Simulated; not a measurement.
# WSiH3OCl5 at 10 levels of theory: results, times and hardware

WSiH3OCl5 has 11 atoms, and is taken here as neutral and with spin multiplicity 1. A run at the CCSD(T)/def2-SVP level (137 basis functions) took 58 s, on 8 threads of an Arm Neoverse V1. Every run below took under a minute.

Neighbour distances: W–Cl 2.30 to 2.32 Å, W–O 1.84 Å, Si–O 1.70 Å, Si–H 1.49 Å. Single points, run with an electronic-structure code. Settings: core potential. Each one ran with 8 threads of an Arm Neoverse V1.

| Method | Basis | Energy (hartree) | Dipole (D) | Wall time | Notes |
| --- | --- | --- | --- | --- | --- |
| LDA | def2-TZVPP | −2725.81787 | 3.69 | 3.6 s | also forces |
| PBE-D4 | def2-TZVPP | −2733.93458 | 3.60 | 5.4 s | also forces |
| B97M-V | def2-TZVPP | −2734.34685 | 3.48 | 20 s | also forces |
| r²SCAN-D4 | def2-TZVPP | −2734.87503 | 3.65 | 12 s | also forces |
| B3LYP-D4 | def2-TZVPP | −2735.16874 | 3.61 | 14 s | also forces |
| PBE0-D4 | def2-TZVPP | −2734.06506 | 3.66 | 14 s | also forces |
| ωB97M-V | def2-TZVPP | −2734.75890 | 3.64 | 30 s | also forces |
| B2PLYP | def2-TZVPP | −2734.08257 | – | 22 s |  |
| MP2 | def2-TZVPP | −2731.58524 | – | 17 s |  |
| CCSD(T) | def2-SVP (137 functions) | −2730.15967 | – | 58 s |  |

On like hardware and at like settings, r²SCAN-D4/def2-TZVPP took about 2.2 times as long as PBE-D4/def2-TZVPP, and ωB97M-V/def2-TZVPP about 5.6 times. No ratio to PBE-D4/def2-TZVPP is drawn for B2PLYP/def2-TZVPP, MP2/def2-TZVPP or CCSD(T)/def2-SVP, since the runs differ in settings.

The CCSD(T)/def2-SVP run was launched with `dft run input.yaml --threads 8 --pin off --max-ram 18432MiB --backend cpu --events-out ev --progress --plain --runs-dir out`.

Each time is the wall time of a single run on a host shared with other jobs, which makes it rough. The times of the program are those of a development build of December 2026. Unless noted, its times include a search for a lower state from other starts. Results belong to these settings; their convergence is not shown here.
